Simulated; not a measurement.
# Timings for CHAlFSi: HF and r²SCAN

CHAlFSi (SMILES [CH-]=[Si-][Al+][F]) has 5 atoms, and is taken here with a charge of −1 and with spin multiplicity 1. A run at the r²SCAN-D4/def2-SVPD level (99 basis functions) finished in 1.2 s, on 1 thread of an Intel Xeon 6975P-C (Granite Rapids). Every run below took under ten seconds.

Neighbour distances: Al–Si 2.47 Å, Al–F 1.77 Å, Si–C 1.69 Å, C–H 1.08 Å. Single points, computed with an electronic-structure code. Each run used 1 thread of an Intel Xeon 6975P-C (Granite Rapids).

| Method | Basis | Energy (hartree) | HOMO–LUMO gap (eV) | Wall time | Notes |
| --- | --- | --- | --- | --- | --- |
| r²SCAN-D4 | def2-SVPD (99 functions) | −670.08843 | 1.91 | 1.2 s | no search from other starts |
| HF | STO-3G (29 functions) | −660.25227 | – | 0.12 s |  |

No ratio is drawn from the two times, since the runs differ in settings.

The r²SCAN-D4/def2-SVPD run was launched with `dft run input.yaml --threads 1 --pin off --max-ram 2610MiB --events-out events.jsonl --progress --plain --runs-dir runs`.

Each time is the wall time of a single run on a host shared with other jobs, which makes it rough. The program was a development build of December 2026, and later builds may differ in speed. Unless noted, its times include a search for a lower state from other starts. Results belong to these settings; their convergence is not shown here.
